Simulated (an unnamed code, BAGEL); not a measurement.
# CH3GaOS at 2 levels of theory: results, times and hardware

CH3GaOS has 7 atoms, and is taken here as neutral and with spin multiplicity 1. A geometry optimisation at the PBE0-D4/def2-TZVP level (165 basis functions) needed 6.6 min in the unnamed code, on 2 threads of an Arm Neoverse V1. Every run below took under ten minutes.

Neighbour distances at the start include: Ga–S 2.32 Å, Ga–C 2.40 Å, C–O 1.24 Å, S–H 1.32 Å. Geometry optimisation, run with the unnamed code. Settings: def2-TZVP (165 functions). PBE0-D4 took 6.6 min on 2 threads of an Arm Neoverse V1. Result: energy −2437.73060 hartree, dipole 5.34 D.

The geometry is the same as at the start above. Single point, computed with BAGEL 1.2.2. Settings: cc-pVDZ (88 functions); density fitting with qzvpp-jkfit. HF took 2.7 s on 1 thread of an Arm Neoverse V2. Result: energy −2435.21893 hartree, HOMO–LUMO gap 9.58 eV, dipole 4.54 D.

The PBE0-D4/def2-TZVP run was launched with `dft run in.yaml --threads 2 --pin off --events-out ev --progress --plain --max-ram 4352MiB`.

Times are wall-clock times, each measured once on a host shared with other jobs, which makes it rough. The unnamed code was a development build of December 2026, and later builds may differ in speed. Unless noted, its times include a search for a lower state from other starts. The results hold for the settings shown, and need not be converged.
